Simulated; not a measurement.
# CH2SiSn: results and run times by method

CH2SiSn has 5 atoms, and is taken here as neutral and with spin multiplicity 1. A run at the CCSD(T)/def2-TZVPP level (151 basis functions) needed 28 s, on 2 threads of an Arm Neoverse V2. Every run below took under a minute.

Neighbour distances: Sn–C 1.94 Å, Si–C 1.69 Å, Si–H 1.49 Å. Single points, computed with an electronic-structure code. Settings: def2-TZVPP (151 functions); core potential. Each run used 2 threads of an Arm Neoverse V2.

| Method | Energy (hartree) | Correlation energy (hartree) | HOMO–LUMO gap (eV) | Wall time | Notes |
| --- | --- | --- | --- | --- | --- |
| PBE-D4 | −542.82984 | – | – | 1.6 s |  |
| r²SCAN-D4 | −543.05322 | – | – | 3.4 s |  |
| B3LYP-D4 | −543.13067 | – | – | 2.0 s |  |
| PBE0-D4 | −542.85788 | – | 3.19 | 2.0 s |  |
| ωB97M-V | −542.93249 | – | – | 7.5 s |  |
| CCSD(T) | −541.84628 | −0.61799 | – | 28 s | 10 frozen orbitals |

At the same numerical settings on the same kind of machine, r²SCAN-D4 took about 2.2 times as long as PBE-D4, ωB97M-V about 4.8 times and CCSD(T) about 18 times.

The CCSD(T) run was launched with `dft run in.yaml --threads 2 --pin off --events-out ev --progress --plain --max-ram 4352MiB`.

Each time is the wall time of a single run on a host shared with other jobs, which makes it rough. The times of the program are those of a development build of December 2026. Unless noted, its times include a search for a lower state from other starts. The results hold for the settings shown, and need not be converged.
